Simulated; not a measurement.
# Timings for Hf7O15Cl: PBE, HSE06 and more

The system is a supercell of composition Hf7O15Cl with a charge of −2 per cell. A run at the HSE06 level (23 atoms, 1×1×1 shifted k mesh) finished in 62 s, on 8 threads of an Arm Neoverse V2, building on an earlier run. Every run below took under five minutes.

Cell: 23 atoms, edges of 7.192, 7.352 and 7.330 Å, angles of 58.7°, 60.8° and 60.5°, 11.91 Å³ per atom. Single points with forces, computed with an electronic-structure code. Settings: a 1×1×1 shifted k mesh; spin-polarised; total moment held. Each one ran with 8 threads of an Arm Neoverse V2.

| Method | Basis | Gap (eV) | Largest force (eV/Å) | Net moment (μB) | Wall time | Notes |
| --- | --- | --- | --- | --- | --- | --- |
| PBE | PAW (an earlier set), 550 eV | 0.45 | 0.009 | 1.00 | 6.3 s |  |
| r²SCAN | PAW (an earlier set), 500 eV | 0.68 | 0.636 | 1.00 | 11 s |  |
| HSE06 | PAW (an earlier set), 420 eV | 1.74 | 1.280 | 1.00 | 62 s | started from an earlier run; also populations, field gradients and analysis of states |

No ratio to PBE is drawn for r²SCAN or HSE06, since the runs differ in settings.

The HSE06 run was launched with `dft run input.yaml --threads 8 --pin off --max-ram 18841MiB --backend cpu --events-out ev --progress --plain --runs-dir out`.

Times are wall-clock times, each measured once on a shared host, where other jobs can slow it. The program was a development build of December 2026, and later builds may differ in speed. With spin, its times can include a search for a lower state. Gaps lie between the cell's highest filled and lowest empty level on the k mesh. The 1×1×1 mesh is coarse, and a denser one would cost more. Results belong to these settings; their convergence is not shown here.
